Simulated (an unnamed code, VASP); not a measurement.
# What r²SCAN cost for Mg2H2O3

The system is a crystal of composition Mg2H2O3. A relaxation of cell and atoms at the r²SCAN+rVV10 level (7 atoms, 8×8×6 k mesh) took 68 s in the unnamed code, on 4 threads of an Arm Neoverse V1.

Starting cell: 7 atoms, space group C2/m, edges of 5.021, 5.021 and 4.015 Å, angles of 101°, 101° and 36.1°, 8.34 Å³ per atom. Relaxation of cell and atoms, run with the unnamed code. Settings: plane waves to 500 eV with PAW; an 8×8×6 k mesh; no spin polarisation. r²SCAN+rVV10 took 68 s on 4 threads of an Arm Neoverse V1. Result: relaxed volume 8.36 Å³/atom, gap 3.81 eV.

Starting cell: 7 atoms, space group C2/m, edges of 4.783, 4.783 and 4.833 Å, angles of 104.7°, 104.7° and 36.1°, 8.96 Å³ per atom. Relaxation of cell and atoms, computed with VASP 6.6.1. Settings: plane waves to 600 eV with PAW (H, Mg, O); an 8×8×4 k mesh; no spin polarisation; PBEsol. Result: relaxed volume 8.26 Å³/atom, gap 3.11 eV.

The r²SCAN+rVV10 run was launched with `dft run input.yaml --threads 4 --pin off --max-ram 4608MiB --backend cpu --events-out ev --progress --plain --runs-dir out`.

Each time is the wall time of a single run on a shared host, where other jobs can slow it. The times of the unnamed code are those of a development build of December 2026. Gaps are read on the k mesh, which can miss the band edges. Results belong to these settings; their convergence is not shown here.
